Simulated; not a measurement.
# What PBEsol and HSE06 cost for Ga31SnSb32

The system is a supercell of composition Ga31SnSb32 with a charge of −1 per cell. A run at the HSE06 level (64 atoms, 1×1×1 shifted k mesh) took 86 s, on one NVIDIA GB300 GPU and 8 threads of an Arm Neoverse V2.

Cell: 64 atoms, edges of 12.227 Å, angles of 90°, 28.56 Å³ per atom. Single point with forces, populations and analysis of states, run with an electronic-structure code. Settings: plane waves to 420 eV with PAW; a 1×1×1 shifted k mesh; no spin polarisation; symmetry off. HSE06 took 86 s on one NVIDIA GB300 GPU and 8 threads of an Arm Neoverse V2. Result: largest force 0.083 eV/Å.

At one k point in this cell, the results of HSE06 may be off.

Starting cell: 64 atoms, edges of 12.227 Å, angles of 90°, 28.56 Å³ per atom. Its atoms' positions may differ from those above. Relaxation of the atoms, run with an electronic-structure code. Further output: populations. Settings: plane waves to 420 eV with PAW; a 1×1×1 shifted k mesh; no spin polarisation; symmetry off. PBEsol took 8.8 s on one NVIDIA GB300 GPU and 8 threads of an Arm Neoverse V2. Result: gap 0.53 eV.

The HSE06 run was launched with `dft run in.yaml --threads 8 --pin off --max-ram 118750MiB --runs-dir r --events-out ev --progress --plain --backend cuda --devices 0,`.

Times are wall-clock times, each measured once on a host shared with other jobs, which makes it rough. Other jobs may have used the GPU too. The times of the program are those of a development build of December 2026. Gaps lie between the cell's highest filled and lowest empty level on the k mesh. The results hold for the settings shown, and need not be converged.
